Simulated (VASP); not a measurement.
# What PBE and r²SCAN cost for AlC3

The system is a crystal of composition AlC3. A relaxation of cell and atoms at the r²SCAN level (4 atoms, 8×8×8 k mesh) finished in 2.3 min in VASP, with 1 MPI rank on an Intel Xeon.

Starting cell: 4 atoms, space group Fm-3m, edges of 3.599 Å, angles of 60°, 8.24 Å³ per atom. Relaxations of cell and atoms, computed with VASP 6.6.1. Settings: no spin polarisation.

| Method | Basis | k mesh | Relaxed volume (Å³/atom) | Gap (eV) | Wall time | Hardware |
| --- | --- | --- | --- | --- | --- | --- |
| PBE | PAW (Al, C), 600 eV | 9×9×9 | 8.70 | none | 40 s | 1 MPI rank, Intel Xeon Platinum 8259CL (Cascade Lake) |
| r²SCAN | PAW (Al, C), 660 eV | 8×8×8 | 8.62 | none | 2.3 min | 1 MPI rank, Intel Xeon |

No cost ratio is given, since the runs differ in hardware and settings. The time of r²SCAN includes a first relaxation with PBE, which took 23 s.

Each step of the r²SCAN run was launched with `mpirun -np 1 vasp_std > vasp.out`.

Each time is the wall time of a single run on a host shared with other jobs, which makes it rough. Results belong to these settings; their convergence is not shown here.
